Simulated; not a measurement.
# How long does r²SCAN take for ScCd3?

The system is a crystal of composition ScCd3. A run at the r²SCAN level (4 atoms, 10×10×10 k mesh) took 5.4 s, on 1 thread of an AMD EPYC 9R45 (Zen 5).

Starting cell: 4 atoms, space group Fm-3m, edges of 4.934 Å, angles of 60°, 21.23 Å³ per atom. Relaxation of cell and atoms, computed with an electronic-structure code. Settings: plane waves to 420 eV with PAW; a 10×10×10 k mesh; no spin polarisation. PBE took 9.9 s on 1 thread of an AMD EPYC 9R45 (Zen 5). Result: relaxed volume 21.43 Å³/atom, no gap.

Another cell: 4 atoms, space group Fm-3m, edges of 4.949 Å, angles of 60°, 21.43 Å³ per atom. Single point with forces and stress, run with an electronic-structure code. Settings: plane waves to 500 eV with PAW; a 10×10×10 k mesh; no spin polarisation. r²SCAN took 5.4 s on 1 thread of an AMD EPYC 9R45 (Zen 5). Result: no gap, pressure −2.0 GPa.

The r²SCAN run was launched with `dft run input.yaml --threads 1 --pin off --max-ram 2560MiB --backend cpu --events-out ev --progress --plain --runs-dir out`.

Each time is the wall time of a single run on a host shared with other jobs, which makes it rough. The times of the program are those of a development build of December 2026. Results belong to these settings; their convergence is not shown here.
